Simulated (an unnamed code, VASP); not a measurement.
# What r²SCAN cost for Hg2SbP3

The system is a crystal of composition Hg2SbP3. A relaxation of cell and atoms at the r²SCAN+rVV10 level (6 atoms, 6×6×4 k mesh) needed 49 min in VASP, with 1 MPI rank on an Intel Xeon.

Starting cell: 6 atoms, space group P-4m2, edges of 3.806, 3.806 and 8.300 Å, angles of 90°, 20.03 Å³ per atom. Relaxation of cell and atoms, computed with VASP 6.6.1. Settings: plane waves to 550 eV with PAW (Hg, P, Sb); a 6×6×4 k mesh; no spin polarisation. r²SCAN+rVV10 took 49 min with 1 MPI rank on an Intel Xeon. Result: relaxed volume 20.81 Å³/atom, no gap.

The time of r²SCAN+rVV10 includes a first relaxation with PBE, which took 13 min.

Starting cell: 6 atoms, space group P1, edges of 3.781, 3.824 and 8.486 Å, angles of 89.7°, 90.4° and 89.2°, 20.45 Å³ per atom. Relaxation of cell and atoms, run with the unnamed code. Settings: plane waves to 420 eV with PAW; a 4×4×2 k mesh; no spin polarisation; PBEsol. Result: relaxed volume 20.74 Å³/atom, no gap.

Each step of the r²SCAN+rVV10 run was launched with `mpirun -np 1 vasp_std > vasp.out`.

Each time is the wall time of a single run on a shared host, where other jobs can slow it. Results belong to these settings; their convergence is not shown here.
